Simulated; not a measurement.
# Timings for C2H5FGeO: r²SCAN, CCSD(T) and more

C2H5FGeO (SMILES FC1O[CH]1[GeH3]) has 10 atoms, and is taken here as neutral and with spin multiplicity 1. A run at the CCSD(T)/def2-SVP level (113 basis functions) took 46 s, on 2 threads of an Intel Xeon at 2.5 GHz (Skylake/Cascade Lake).

Neighbour distances include: Ge–C 1.97 Å, C–F 1.35 Å, C–O 1.38 to 1.46 Å, C–C 1.47 Å. Single points, computed with an electronic-structure code. Each run used 2 threads of an Intel Xeon at 2.5 GHz (Skylake/Cascade Lake).

| Method | Basis | Energy (hartree) | Correlation energy (hartree) | HOMO–LUMO gap (eV) | Dipole (D) | Wall time | Notes |
| --- | --- | --- | --- | --- | --- | --- | --- |
| PBE0 | def2-TZVPD (253 functions) | −2330.80748 | – | 8.38 | 2.08 | 29 s | also forces |
| MP2 | def2-TZVPP (242 functions) | −2329.42683 | −1.07134 | – | – | 22 s | 13 frozen orbitals |
| CCSD(T) | def2-SVP (113 functions) | −2328.70971 | −0.92454 | – | – | 46 s | 13 frozen orbitals |

No ratio to PBE0/def2-TZVPD is drawn for MP2/def2-TZVPP or CCSD(T)/def2-SVP, since the runs differ in settings.

Another geometry was used too. Neighbour distances include: Ge–C 1.97 Å, C–F 1.37 Å, C–O 1.35 to 1.42 Å, C–C 1.45 Å. Single point, run with an electronic-structure code. Settings: def2-SVP (113 functions); no search from other starts. r²SCAN-D4 took 5.7 s on 2 threads of an Intel Xeon at 2.5 GHz (Skylake/Cascade Lake). Result: energy −2330.63912 hartree, HOMO–LUMO gap 7.52 eV.

The CCSD(T)/def2-SVP run was launched with `dft run input.yaml --threads 2 --pin off --max-ram 5220MiB --events-out events.jsonl --progress --plain --runs-dir runs`.

Each time is the wall time of a single run on a shared host, where other jobs can slow it. The program was a development build of December 2026, and later builds may differ in speed. Unless noted, its times include a search for a lower state from other starts. The results hold for the settings shown, and need not be converged.
